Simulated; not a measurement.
# CH9NOSi3 at 3 levels of theory: results, times and hardware

CH9NOSi3 (SMILES N[SiH2][SiH]([SiH3])C=O) has 15 atoms, and is taken here as neutral and with spin multiplicity 1. A run at the CCSD(T)/def2-SVP level (141 basis functions) needed 15 s, on 2 threads of an Intel Xeon 6975P-C (Granite Rapids). Every run below took under a minute.

Neighbour distances include: Si–Si 2.36 Å, Si–N 1.73 Å, Si–C 1.95 Å, C–O 1.21 Å. Single points, computed with an electronic-structure code. Each one ran with 2 threads of an Intel Xeon 6975P-C (Granite Rapids).

| Method | Basis | Energy (hartree) | Correlation energy (hartree) | Wall time | Notes |
| --- | --- | --- | --- | --- | --- |
| MP2 | def2-TZVPP (345 functions) | −1040.29648 | −0.97307 | 14 s | 18 frozen orbitals |
| CCSD(T) | def2-SVP (141 functions) | −1039.69035 | −0.88230 | 15 s | 18 frozen orbitals |

No cost ratio is given, since the runs differ in settings.

Another geometry was used too. Neighbour distances include: Si–Si 2.32 to 2.33 Å, Si–N 1.72 Å, Si–C 1.91 Å, C–O 1.21 Å. Single point, run with an electronic-structure code. Settings: def2-SVP (141 functions); no search from other starts. r²SCAN-D4 took 2.3 s on 2 threads of an Intel Xeon 6975P-C (Granite Rapids). Result: energy −1041.38811 hartree, HOMO–LUMO gap 3.28 eV.

The CCSD(T)/def2-SVP run was launched with `dft run input.yaml --threads 2 --pin off --max-ram 5220MiB --events-out events.jsonl --progress --plain --runs-dir runs`.

Times are wall-clock times, each measured once on a shared host, where other jobs can slow it. The program was a development build of December 2026, and later builds may differ in speed. Unless noted, its times include a search for a lower state from other starts. The results hold for the settings shown, and need not be converged.
